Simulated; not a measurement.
# How long does CCSD(T) take for CH4MgNO?

CH4MgNO (SMILES O=C[NH][MgH2-]) has 8 atoms, and is taken here with a charge of −1 and with spin multiplicity 1. A run at the CCSD(T)/def2-SVPD level (116 basis functions) took 17 s, on 2 threads of an Arm Neoverse V1. Every run below took under a minute.

Neighbour distances include: Mg–N 2.04 Å, C–O 1.24 Å, C–N 1.33 Å, Mg–H 1.78 to 1.79 Å. Single points, run with an electronic-structure code. Each run used 2 threads of an Arm Neoverse V1.

| Method | Basis | Energy (hartree) | Correlation energy (hartree) | HOMO–LUMO gap (eV) | Wall time | Notes |
| --- | --- | --- | --- | --- | --- | --- |
| PBE0 | def2-TZVPD (185 functions) | −370.40232 | – | 5.48 | 3.9 s | also forces |
| MP2 | def2-TZVPPD (217 functions) | −370.07280 | −0.83797 | – | 3.9 s | 4 frozen orbitals |
| CCSD(T) | def2-SVPD (116 functions) | −369.59967 | −0.62704 | – | 17 s | 4 frozen orbitals |

No ratio to PBE0/def2-TZVPD is drawn for MP2/def2-TZVPPD or CCSD(T)/def2-SVPD, since the runs differ in settings.

The CCSD(T)/def2-SVPD run was launched with `dft run input.yaml --threads 2 --pin off --max-ram 4350MiB --events-out events.jsonl --progress --plain --runs-dir runs`.

Times are wall-clock times, each measured once on a shared host, where other jobs can slow it. The program was a development build of December 2026, and later builds may differ in speed. Unless noted, its times include a search for a lower state from other starts. Results belong to these settings; their convergence is not shown here.
